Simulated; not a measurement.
# What PBE and CCSD(T) cost for C2H5AlSi

C2H5AlSi has 9 atoms, and is taken here as neutral and with spin multiplicity 1. A run at the CCSD(T)/def2-TZVPP level (216 basis functions) took 67 s, on 2 threads of an Arm Neoverse V2. Every run below took under five minutes.

Neighbour distances include: Al–Si 2.61 Å, Si–C 1.82 Å, Al–C 2.10 Å, Si–H 1.50 Å. Single points, run with an electronic-structure code. Settings: def2-TZVPP (216 functions). Each one ran with 2 threads of an Arm Neoverse V2.

| Method | Energy (hartree) | Correlation energy (hartree) | HOMO–LUMO gap (eV) | Wall time | Notes |
| --- | --- | --- | --- | --- | --- |
| PBE-D4 | −610.75030 | – | – | 2.9 s |  |
| r²SCAN-D4 | −611.03339 | – | – | 6.5 s |  |
| B3LYP-D4 | −611.19057 | – | – | 3.5 s |  |
| PBE0-D4 | −610.80357 | – | 3.19 | 4.0 s |  |
| ωB97M-V | −611.04720 | – | – | 12 s |  |
| CCSD(T) | −610.06965 | −0.61159 | – | 67 s | 12 frozen orbitals |

On like hardware and at like settings, r²SCAN-D4 took about 2.3 times as long as PBE-D4, ωB97M-V about 4.2 times and CCSD(T) about 23 times.

The CCSD(T) run was launched with `dft run in.yaml --threads 2 --pin off --events-out ev --progress --plain --max-ram 4352MiB`.

Times are wall-clock times, each measured once on a shared host, where other jobs can slow it. The program was a development build of December 2026, and later builds may differ in speed. Unless noted, its times include a search for a lower state from other starts. The results hold for the settings shown, and need not be converged.
